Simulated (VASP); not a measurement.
# Timings for CrCd: PBE and r²SCAN

The system is a periodic cell of composition CrCd. A run at the r²SCAN level (2 atoms, 3×3×3 k mesh) took 45 s in VASP, with 1 MPI rank on an Intel Xeon Platinum 8488C (Sapphire Rapids). Every run below took under a minute.

Cell: 2 atoms, space group P1, edges of 3.230, 3.492 and 3.345 Å, angles of 88.7°, 87.1° and 89.3°, 18.83 Å³ per atom. Single points with forces and stress, computed with VASP 6.6.1. Settings: a 3×3×3 k mesh; no spin polarisation. Each one ran with 1 MPI rank on an Intel Xeon Platinum 8488C (Sapphire Rapids).

| Method | Basis | Gap (eV) | Pressure (GPa) | Largest force (eV/Å) | Wall time | Notes |
| --- | --- | --- | --- | --- | --- | --- |
| PBE | PAW (Cd, Cr_pv), 500 eV | none | −12.1 | 0.260 | 5.1 s | also fields on a grid |
| r²SCAN | PAW (Cd, Cr_pv), 550 eV | none | −15.0 | 0.254 | 45 s |  |

No cost ratio is given, since the runs differ in settings. The time of r²SCAN includes a first step with PBE, which took 6.1 s.

Each step of the r²SCAN run was launched with `mpirun -np 1 vasp_std > vasp.out`.

Each time is the wall time of a single run on a host shared with other jobs, which makes it rough. The 3×3×3 mesh is coarse, and a denser one would cost more. Results belong to these settings; their convergence is not shown here.
